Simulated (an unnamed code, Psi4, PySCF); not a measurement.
# The cost of calculations on CH2Cl2

CH2Cl2 has 5 atoms, and is taken here as neutral and with spin multiplicity 1. A run at the CCSDT(Q)/cc-pV(T+d)Z level (136 basis functions) needed 43 s in the unnamed code, on one NVIDIA H100 GPU and 5 threads of an AMD EPYC 7R13 (Zen 3).

Neighbour distances: C–Cl 1.77 Å, C–H 1.09 Å. Single points, run with the unnamed code.

| Method | Basis | Energy (hartree) | Correlation energy (hartree) | HOMO–LUMO gap (eV) | Dipole (D) | Wall time | Hardware | Notes |
| --- | --- | --- | --- | --- | --- | --- | --- | --- |
| BLYP | cc-pV(T+d)Z (136 functions) | −959.73261 | – | – | – | 1.3 s | 1 × NVIDIA H100 + 5 threads, AMD EPYC 7R13 (Zen 3) |  |
| PBE | cc-pV(T+d)Z (136 functions) | −959.33139 | – | 6.02 | – | 1.3 s | 1 × NVIDIA H100 + 5 threads, AMD EPYC 7R13 (Zen 3) |  |
| B97M-V | cc-pV(T+d)Z (136 functions) | −959.52057 | – | – | – | 1.6 s | 1 × NVIDIA H100 + 5 threads, AMD EPYC 7R13 (Zen 3) |  |
| r²SCAN | cc-pV(T+d)Z (136 functions) | −959.67325 | – | – | 1.68 | 1.3 s | 1 × NVIDIA H100 + 5 threads, AMD EPYC 7R13 (Zen 3) | also forces |
| HF | cc-pV(T+d)Z (136 functions) | −958.07952 | – | – | – | 2.0 s | 1 thread, AMD EPYC 7R13 (Zen 3) | unrestricted |
| B3LYP | cc-pV(T+d)Z (136 functions) | −959.79175 | – | – | – | 1.4 s | 1 × NVIDIA H100 + 5 threads, AMD EPYC 7R13 (Zen 3) |  |
| BHLYP | cc-pV(T+d)Z (136 functions) | −959.73381 | – | – | – | 1.3 s | 1 × NVIDIA H100 + 5 threads, AMD EPYC 7R13 (Zen 3) |  |
| HSE06 | cc-pV(T+d)Z (136 functions) | −959.39319 | – | – | – | 1.4 s | 1 × NVIDIA H100 + 5 threads, AMD EPYC 7R13 (Zen 3) |  |
| B2PLYP | cc-pV(T+d)Z (136 functions) | −959.46468 | – | – | – | 2.4 s | 1 × NVIDIA H100 + 5 threads, AMD EPYC 7R13 (Zen 3) | 11 frozen orbitals |
| RPA@PBE | cc-pV(T+d)Z (136 functions) | −958.96395 | −0.91412 | – | – | 1.5 s | 1 × NVIDIA H100 + 5 threads, AMD EPYC 7R13 (Zen 3) | 11 frozen orbitals |
| CCSD(T) | cc-pV(T+d)Z (136 functions) | −958.69895 | −0.61940 | – | – | 2.7 s | 1 × NVIDIA H100 + 5 threads, AMD EPYC 7R13 (Zen 3) | 11 frozen orbitals; also forces |
| CCSD(T) | cc-pV(Q+d)Z (243 functions) | −958.75850 | −0.66894 | – | – | 2.0 s | 1 × NVIDIA H100 + 5 threads, AMD EPYC 7R13 (Zen 3) | 11 frozen orbitals |
| BCCD(T) | cc-pV(T+d)Z (136 functions) | −958.69908 | −0.61954 | – | – | 1.6 s | 1 × NVIDIA H100 + 5 threads, AMD EPYC 7R13 (Zen 3) | 11 frozen orbitals |
| CCSDT(Q) | cc-pV(T+d)Z (136 functions) | −958.70110 | −0.62155 | – | – | 43 s | 1 × NVIDIA H100 + 5 threads, AMD EPYC 7R13 (Zen 3) | 11 frozen orbitals |
| CCSDTQ | 6-31G (39 functions) | −958.12365 | −0.20561 | – | – | 11 s | 1 × NVIDIA H100 + 5 threads, AMD EPYC 7R13 (Zen 3) | 11 frozen orbitals |
| full CI | STO-3G (25 functions) | −947.80605 | – | – | – | 1.1 s | 1 thread, AMD EPYC 7R13 (Zen 3) | 11 frozen orbitals |

No ratio to PBE/cc-pV(T+d)Z is drawn for the higher levels, because of different hardware or settings or a GPU on a shared host. CCSDT(Q)/cc-pV(T+d)Z lies 2.15 millihartree below CCSD(T)/cc-pV(T+d)Z.

Another geometry was used too. Neighbour distances: C–Cl 1.76 Å, C–H 1.09 Å. Single points, computed with Psi4 1.11. Settings: aug-cc-pVDZ (95 functions).

| Method | Energy (hartree) | Correlation energy (hartree) | HOMO–LUMO gap (eV) | Dipole (D) | Notes |
| --- | --- | --- | --- | --- | --- |
| PBE | −959.29038 | – | 6.01 | 1.61 |  |
| r²SCAN | −959.63371 | – | 6.64 | 1.67 | also forces |
| HF | −958.03945 | – | 13.11 | 1.85 | also forces |
| PBE0 | −959.37144 | – | 8.33 | 1.68 |  |
| B2PLYP | −959.38993 | – | – | – | 11 frozen orbitals; density fitting for correlation |
| MP2 | −958.48345 | −0.44400 | – | – | 11 frozen orbitals |
| MP3 | −958.51595 | −0.47650 | – | – | 11 frozen orbitals |
| CCSD | −958.51788 | −0.47843 | – | – | 11 frozen orbitals |

MP2 gives 93 % of the correlation energy of CCSD.

Neighbour distances at the start: C–Cl 1.77 Å, C–H 1.09 Å. Geometry optimisations, computed with the unnamed code. Settings: def2-TZVPP (143 functions). Each run used 4 threads of an Intel Xeon 6975P-C (Granite Rapids).

| Method | Energy (hartree) | Correlation energy (hartree) | Dipole (D) | Wall time | Notes |
| --- | --- | --- | --- | --- | --- |
| PBE | −959.31906 | – | 1.59 | 2.9 s |  |
| r²SCAN | −959.66033 | – | 1.68 | 5.6 s |  |
| B3LYP | −959.77807 | – | 1.66 | 4.0 s |  |
| MP2 | −958.61724 | −0.55376 | – | 6.4 s | 11 frozen orbitals |

No ratio to PBE is drawn for r²SCAN, B3LYP or MP2, because of possibly different numbers of steps.

Another geometry was used too. Neighbour distances: C–Cl 1.77 Å, C–H 1.10 Å. Single points, run with PySCF 2.14.0 (with in-house routines). Settings: def2-TZVP (117 functions); density fitting. Each run used 1 thread of an Intel Xeon at 2.8 GHz.

| Method | Energy (hartree) | HOMO–LUMO gap (eV) | Dipole (D) |
| --- | --- | --- | --- |
| PBE-D3(BJ) | −959.32164 | 6.07 | 1.58 |
| r²SCAN-D3(BJ) | −959.66022 | 6.63 | 1.67 |
| HF | −958.06185 | 15.74 | 1.83 |
| PBE0-D3(BJ) | −959.39889 | 8.62 | 1.66 |

No ratio to PBE-D3(BJ) is drawn for r²SCAN-D3(BJ) or PBE0-D3(BJ), because of different settings or a very short run.

The CCSDT(Q)/cc-pV(T+d)Z run was launched with `dft run in.yaml --threads 5 --pin off --events-out ev --progress --plain --max-ram 130560MiB --backend cuda --devices 0, --max-vram 75GiB`.

Each time is the wall time of a single run on a host shared with other jobs, which makes it rough. The times of the unnamed code are those of a development build of December 2026. Unless noted, its times include a search for a lower state from other starts. The results hold for the settings shown, and need not be converged.
